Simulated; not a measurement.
# In2B2Te3O at 2 levels of theory: results, times and hardware

The system is a crystal of composition In2B2Te3O. A run at the r²SCAN level (8 atoms, 10×10×10 k mesh) finished in 2.3 min, on 1 thread of an Intel Xeon 6975P-C (Granite Rapids). Every run below took under ten minutes.

Starting cell: 8 atoms, space group I4mm, edges of 12.862 Å, angles of 160°, 160° and 28.5°, 31.17 Å³ per atom. Relaxation of cell and atoms, computed with an electronic-structure code. Settings: plane waves to 420 eV with PAW; a 10×10×10 k mesh; no spin polarisation. PBE took 5.9 min on 1 thread of an Intel Xeon 6975P-C (Granite Rapids). Result: relaxed volume 31.58 Å³/atom, no gap.

Another cell: 8 atoms, space group I4mm, edges of 13.013 Å, angles of 160.2°, 160.2° and 28.1°, 31.58 Å³ per atom. Single point with forces and stress, computed with an electronic-structure code. Settings: plane waves to 500 eV with PAW; a 10×10×10 k mesh; no spin polarisation. r²SCAN took 2.3 min on 1 thread of an Intel Xeon 6975P-C (Granite Rapids). Result: no gap, pressure −0.9 GPa, largest force 0.618 eV/Å.

The forces show that the atoms are well away from equilibrium.

The r²SCAN run was launched with `dft run input.yaml --threads 1 --pin off --max-ram 2560MiB --backend cpu --events-out ev --progress --plain --runs-dir out`.

Times are wall-clock times, each measured once on a host shared with other jobs, which makes it rough. The times of the program are those of a development build of December 2026. Results belong to these settings; their convergence is not shown here.
